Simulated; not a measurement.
# How long does HSE06 take for LiGa63O96?

The system is a supercell of composition LiGa63O96 with a charge of −2 per cell. A run at the HSE06 level (160 atoms, 1×1×1 shifted k mesh) needed 1.9 min, on one NVIDIA GB200 GPU and 8 threads of an Arm Neoverse V2.

Cell: 160 atoms, edges of 12.277, 12.189 and 11.621 Å, angles of 90°, 103.7° and 90°, 10.56 Å³ per atom. Single point with forces, populations and analysis of states, run with an electronic-structure code. Settings: plane waves to 420 eV with PAW; a 1×1×1 shifted k mesh; no spin polarisation; symmetry off. HSE06 took 1.9 min on one NVIDIA GB200 GPU and 8 threads of an Arm Neoverse V2. Result: gap 4.24 eV, largest force 0.264 eV/Å.

Starting cell: 160 atoms, edges of 12.277, 12.189 and 11.621 Å, angles of 90°, 103.7° and 90°, 10.56 Å³ per atom. Its atoms' positions may differ from those above. Relaxation of the atoms, run with an electronic-structure code. Further output: populations. Settings: plane waves to 420 eV with PAW; a 1×1×1 shifted k mesh; no spin polarisation; symmetry off. PBEsol took 9.9 s on one NVIDIA GB200 GPU and 8 threads of an Arm Neoverse V2. Result: gap 2.46 eV.

The HSE06 run was launched with `dft run in.yaml --threads 8 --pin off --max-ram 118750MiB --runs-dir r --events-out ev --progress --plain --backend cuda --devices 0, --max-vram 170GiB`.

Times are wall-clock times, each measured once on a host shared with other jobs, which makes it rough. Other jobs may have used the GPU too. The times of the program are those of a development build of December 2026. Gaps lie between the cell's highest filled and lowest empty level on the k mesh. Results belong to these settings; their convergence is not shown here.
